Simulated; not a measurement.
CH4CuFSi at 2 levels of theory: results, times and hardware

CH4CuFSi has 8 atoms, and is taken here as neutral and with spin multiplicity 1. A run at the r²SCAN-D4/def2-SVP level (97 basis functions) took 6.3 s, on 1 thread of an Intel Xeon at 2.5 GHz (Skylake/Cascade Lake). Every run below took under ten seconds.

Neighbour distances include: Cu–C 2.05 Å, Si–F 1.61 Å, Si–C 1.81 Å, Cu–H 1.50 Å. Single points, computed with an electronic-structure code. Hardware for each run: 1 thread of an Intel Xeon at 2.5 GHz (Skylake/Cascade Lake).

Method     Basis                    Energy (hartree)  Wall time  Notes
r²SCAN-D4  def2-SVP (97 functions)  −2069.80551       6.3 s      no search from other starts
HF         STO-3G (41 functions)    −2043.54895       8.7 s

No ratio is drawn from the two times, since the runs differ in settings. A busy host probably lengthened the run of HF/STO-3G.

The r²SCAN-D4/def2-SVP run was launched with:
    dft run input.yaml --threads 1 --pin off --max-ram 2610MiB --events-out events.jsonl --progress --plain --runs-dir runs

Times are wall-clock times, each measured once on a shared host, where other jobs can slow it. The program was a development build of December 2026, and later builds may differ in speed. Unless noted, its times include a search for a lower state from other starts. The results hold for the settings shown, and need not be converged.
